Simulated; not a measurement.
NH: results and run times by method

NH has 2 atoms, and is taken here with a charge of −1 and with spin multiplicity 6, which need not be its ground state. A run at the full CI/6-31++G** level (25 basis functions) needed 40 s, on 1 thread of an Intel Xeon Platinum 8581C (Emerald Rapids).

Neighbour distances: N–H 1.07 Å. Single points, run with an electronic-structure code.

Method          Basis                       Energy (hartree)  Correlation energy (hartree)  Wall time  Hardware                                              Notes
PBE             6-31++G** (25 functions)    −54.77169         –                             0.51 s     1 thread, Intel Xeon Platinum 8581C (Emerald Rapids)  unrestricted
revPBE          6-31++G** (25 functions)    −54.82831         –                             0.48 s     1 thread, Intel Xeon Platinum 8581C (Emerald Rapids)  unrestricted
r²SCAN          6-31++G** (25 functions)    −54.81717         –                             0.93 s     1 thread, Intel Xeon Platinum 8581C (Emerald Rapids)  unrestricted
HF              6-31++G** (25 functions)    −54.61554         –                             0.15 s     1 thread, Intel Xeon Platinum 8581C (Emerald Rapids)  unrestricted
B3LYP           6-31++G** (25 functions)    −54.83362         –                             0.42 s     1 thread, Intel Xeon Platinum 8581C (Emerald Rapids)  unrestricted
PBE0            6-31++G** (25 functions)    −54.78058         –                             0.27 s     1 thread, Intel Xeon Platinum 8581C (Emerald Rapids)  unrestricted
ωB97M-V         6-31++G** (25 functions)    −54.80445         –                             0.81 s     1 thread, Intel Xeon Platinum 8581C (Emerald Rapids)  unrestricted
B2PLYP          6-31++G** (25 functions)    −54.77947         –                             0.39 s     1 thread, Intel Xeon Platinum 8581C (Emerald Rapids)  1 frozen orbital; unrestricted
RPA@PBE         6-31++G** (25 functions)    −54.77740         −0.17050                      0.84 s     1 thread, Intel Xeon Platinum 8581C (Emerald Rapids)  1 frozen orbital; unrestricted
MRCISD+Q(7,13)  aug-cc-pVDZ (32 functions)  −54.73688         –                             40 s       1 × NVIDIA H100 + 2 threads, AMD EPYC 7R13 (Zen 3)    frozen core; restricted open-shell
CCSD(T)         6-31++G** (25 functions)    −54.70984         −0.09430                      0.54 s     1 thread, Intel Xeon Platinum 8581C (Emerald Rapids)  1 frozen orbital; unrestricted
CCSD(T)         pcseg-2 (44 functions)      −54.58746         −0.11759                      1.7 s      1 thread, Intel Xeon Platinum 8581C (Emerald Rapids)  1 frozen orbital; unrestricted
CCSDT           cc-pVTZ (44 functions)      −54.44745         −0.13377                      3.4 s      1 thread, Intel Xeon Platinum 8581C (Emerald Rapids)  1 frozen orbital; restricted open-shell
CCSDT(Q)        6-31++G** (25 functions)    −54.71026         −0.09472                      2.1 s      1 thread, Intel Xeon Platinum 8581C (Emerald Rapids)  1 frozen orbital; unrestricted
CCSDTQ          aug-cc-pVDZ (32 functions)  −54.73804         −0.10161                      35 s       1 × NVIDIA H100 + 2 threads, AMD EPYC 7R13 (Zen 3)    1 frozen orbital; unrestricted
full CI         6-31++G** (25 functions)    −54.71015         –                             40 s       1 thread, Intel Xeon Platinum 8581C (Emerald Rapids)  1 frozen orbital; restricted open-shell

No ratio to PBE/6-31++G** is drawn for the higher levels, because of different hardware or settings or searches for a lower state. The highest filled level lies above zero in at least one run, where the extra charge is then held only by the finite basis. CCSDT(Q)/6-31++G** lies 0.42 millihartree below CCSD(T)/6-31++G**.

The full CI/6-31++G** run was launched with:
    dft run in.yaml --threads 1 --pin off --events-out ev --progress --plain --max-ram 2393MiB

Times are wall-clock times, each measured once on a shared host, where other jobs can slow it. Other jobs may have used the GPU too. The program was a development build of December 2026, and later builds may differ in speed. Unless noted, its times include a search for a lower state from other starts. Results belong to these settings; their convergence is not shown here.
